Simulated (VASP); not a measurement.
# The cost of calculations on TaSb

The system is a crystal of composition TaSb. A run at the r²SCAN level (2 atoms, 10×10×10 k mesh) finished in 2.6 min in VASP, with 1 MPI rank on an Intel Xeon Platinum 8375C (Ice Lake). Every run below took under five minutes.

Cell: 2 atoms, space group F-43m, edges of 4.445 Å, angles of 60°, 31.05 Å³ per atom. Single points, computed with VASP 6.6.1. Settings: plane waves to 520 eV with PAW (Sb, Ta_pv); no spin polarisation. Each one ran with 1 MPI rank on an Intel Xeon Platinum 8375C (Ice Lake).

| Method | k mesh | Gap (eV) | Pressure (GPa) | Wall time | Notes |
| --- | --- | --- | --- | --- | --- |
| PBE | 6×6×6 | none | 0.0 | 22 s | also fields on a grid |
| r²SCAN | 10×10×10 | none | −1.2 | 2.6 min |  |

No ratio is drawn from the two times, since the runs differ in settings. The time of r²SCAN includes a first step with PBE, which took 40 s.

Each step of the r²SCAN run was launched with `mpirun -np 1 vasp_std > vasp.out`.

Each time is the wall time of a single run on a host shared with other jobs, which makes it rough. The results hold for the settings shown, and need not be converged.
